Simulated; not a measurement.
C2H4CuFSi at 2 levels of theory: results, times and hardware

C2H4CuFSi (SMILES F[SiH]1C[CH]1[Cu]) has 9 atoms, and is taken here as neutral and with spin multiplicity 1. A run at the r²SCAN-D4/def2-SVP level (111 basis functions) took 2.0 s, on 2 threads of an Intel Xeon 6975P-C (Granite Rapids). Every run below took under ten seconds.

Neighbour distances include: Cu–C 1.95 Å, Si–F 1.63 Å, Si–C 1.87 Å, C–C 1.58 Å. Single points, run with an electronic-structure code. Each run used 2 threads of an Intel Xeon 6975P-C (Granite Rapids).

Method     Basis                     Energy (hartree)  HOMO–LUMO gap (eV)  Wall time  Notes
r²SCAN-D4  def2-SVP (111 functions)  −2107.86498       2.36                2.0 s      no search from other starts
HF         STO-3G (46 functions)     −2081.04973       –                   2.0 s

No cost ratio is given, since the runs differ in settings.

The r²SCAN-D4/def2-SVP run was launched with:
    dft run input.yaml --threads 2 --pin off --max-ram 4350MiB --events-out events.jsonl --progress --plain --runs-dir runs

Times are wall-clock times, each measured once on a host shared with other jobs, which makes it rough. The times of the program are those of a development build of December 2026. Unless noted, its times include a search for a lower state from other starts. The results hold for the settings shown, and need not be converged.
